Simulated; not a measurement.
The cost of calculations on C6H7Cl3HfSe

C6H7Cl3HfSe has 18 atoms, and is taken here as neutral and with spin multiplicity 1. A run at the CCSD(T)/def2-SVP level (237 basis functions) took 12 s, on one NVIDIA H100 GPU and 2 threads of an AMD EPYC 7R13 (Zen 3), building on an earlier run. Every run below took under a minute.

Neighbour distances include: Hf–Se 3.69 Å, Hf–Cl 2.37 to 2.38 Å, Hf–C 2.49 to 2.51 Å, C–Se 1.90 to 1.95 Å. Single points, computed with an electronic-structure code. Settings: core potential; started from an earlier run.

Method     Basis                      Energy (hartree)  Correlation energy (hartree)  HOMO–LUMO gap (eV)  Dipole (D)  Wall time  Hardware                                            Notes
PBE-D4     def2-SVP (237 functions)   −4061.22700       –                             3.06                –           15 s       2 threads, AMD EPYC 7R13 (Zen 3)
r²SCAN-D4  def2-TZVP (427 functions)  −4063.23822       –                             3.38                4.67        11 s       1 × NVIDIA H100 + 2 threads, AMD EPYC 7R13 (Zen 3)  no search from other starts; density fitting; also forces
PBE0-D4    def2-TZVP (427 functions)  −4062.43140       –                             4.85                –           7.0 s      1 × NVIDIA H100 + 2 threads, AMD EPYC 7R13 (Zen 3)  no search from other starts; density fitting
MP2        def2-TZVP (427 functions)  −4059.60526       −2.10332                      –                   –           7.5 s      1 × NVIDIA H100 + 2 threads, AMD EPYC 7R13 (Zen 3)  30 frozen orbitals; no search from other starts
RPA@PBE    def2-TZVP (427 functions)  −4060.62875       −3.26215                      –                   –           9.6 s      1 × NVIDIA H100 + 2 threads, AMD EPYC 7R13 (Zen 3)  30 frozen orbitals; no search from other starts
CCSD(T)    def2-SVP (237 functions)   −4058.27676       −1.80561                      –                   –           12 s       1 × NVIDIA H100 + 2 threads, AMD EPYC 7R13 (Zen 3)  30 frozen orbitals; no search from other starts

No ratio to PBE-D4/def2-SVP is drawn for the higher levels, since the runs differ in hardware and settings.

The CCSD(T)/def2-SVP run was launched with:
    dft run in.yaml --threads 2 --pin off --events-out ev --progress --plain --max-ram 32768MiB --backend cuda --devices 0, --max-vram 18GiB

Times are wall-clock times, each measured once on a host shared with other jobs, which makes it rough. Other jobs may have used the GPU too. The times of the program are those of a development build of December 2026. Unless noted, its times include a search for a lower state from other starts. Results belong to these settings; their convergence is not shown here.
